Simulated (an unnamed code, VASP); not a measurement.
# The cost of calculations on Ga16BN14

The system is a supercell of composition Ga16BN14. A run at the HSE06 level (31 atoms, 1×1×1 shifted k mesh) needed 49 s in the unnamed code, on 8 threads of an Intel Xeon 6975P-C (Granite Rapids), building on an earlier run.

Cell: 31 atoms, edges of 6.437, 6.437 and 10.487 Å, angles of 90°, 90° and 120°, 12.14 Å³ per atom. Single points with forces, computed with the unnamed code. Settings: a 1×1×1 shifted k mesh; spin-polarised; total moment held. Hardware for each run: 8 threads of an Intel Xeon 6975P-C (Granite Rapids).
- PBE (plane waves to 550 eV with PAW (an earlier set)): 4.6 s; gap 0.68 eV, largest force 0.014 eV/Å, net moment 1.00 μB
- r²SCAN (plane waves to 500 eV with PAW (an earlier set)): 5.8 s; gap 1.07 eV, largest force 0.236 eV/Å, net moment 1.00 μB
- HSE06 (plane waves to 420 eV with PAW (an earlier set); started from an earlier run; also populations, field gradients and analysis of states): 49 s; gap 1.67 eV, largest force 0.380 eV/Å, net moment 1.00 μB

No ratio to PBE is drawn for r²SCAN or HSE06, since the runs differ in settings. At one k point in this cell, the results of HSE06 may be off.

Cell: 31 atoms, edges of 6.437, 6.437 and 10.487 Å, angles of 90°, 90° and 120°, 12.14 Å³ per atom. Its atoms' positions may differ from those above. Single points with forces, stress and populations, computed with VASP 6.6.1. Settings: plane waves to 520 eV with PAW (B, Ga_d, N); a 1×1×1 shifted k mesh; spin-polarised; symmetry off; total moment held. Each one ran with one NVIDIA H100 GPU and 1 MPI rank on an AMD EPYC 7R13 (Zen 3).
- PBE (also field gradients): pressure 2.2 GPa, largest force 1.168 eV/Å, net moment 1.00 μB
- PBE0 (PRECFOCK = Fast): pressure −4.3 GPa, largest force 1.479 eV/Å, net moment 1.00 μB

The forces show that the atoms are well away from equilibrium.

The HSE06 run was launched with `dft run input.yaml --threads 8 --pin off --max-ram 19783MiB --backend cpu --events-out ev --progress --plain --runs-dir out`.

Times are wall-clock times, each measured once on a host shared with other jobs, which makes it rough. Other jobs may have used the GPU too. The times of the unnamed code are those of a development build of December 2026. With spin, its times can include a search for a lower state. Gaps lie between the cell's highest filled and lowest empty level on the k mesh. The 1×1×1 mesh is coarse, and a denser one would cost more. Results belong to these settings; their convergence is not shown here.
